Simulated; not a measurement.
How long does CCSD(T) take for AlBH3OF?

AlBH3OF has 7 atoms, and is taken here as neutral and with spin multiplicity 1. A run at the CCSD(T)/def2-TZVPP level (177 basis functions) took 47 s, on 2 threads of an Arm Neoverse V2.

Neighbour distances include: Al–F 1.68 Å, Al–O 2.01 Å, Al–B 2.07 Å, O–H 0.96 to 0.97 Å. Single points, run with an electronic-structure code. Settings: def2-TZVPP (177 functions). Hardware for each run: 2 threads of an Arm Neoverse V2.

Method     Energy (hartree)  Correlation energy (hartree)  HOMO–LUMO gap (eV)  Wall time  Notes
PBE-D4     −443.85604        –                             –                   1.9 s
r²SCAN-D4  −444.08330        –                             –                   4.2 s
B3LYP-D4   −444.24590        –                             –                   2.2 s
PBE0-D4    −443.87937        –                             2.38                2.4 s
ωB97M-V    −444.12533        –                             –                   8.0 s
CCSD(T)    −443.43288        −0.72847                      –                   47 s       8 frozen orbitals

On like hardware and at like settings, r²SCAN-D4 took about 2.1 times as long as PBE-D4, ωB97M-V about 4.1 times and CCSD(T) about 24 times.

The CCSD(T) run was launched with:
    dft run in.yaml --threads 2 --pin off --events-out ev --progress --plain --max-ram 4352MiB

Times are wall-clock times, each measured once on a host shared with other jobs, which makes it rough. The times of the program are those of a development build of December 2026. Unless noted, its times include a search for a lower state from other starts. Results belong to these settings; their convergence is not shown here.
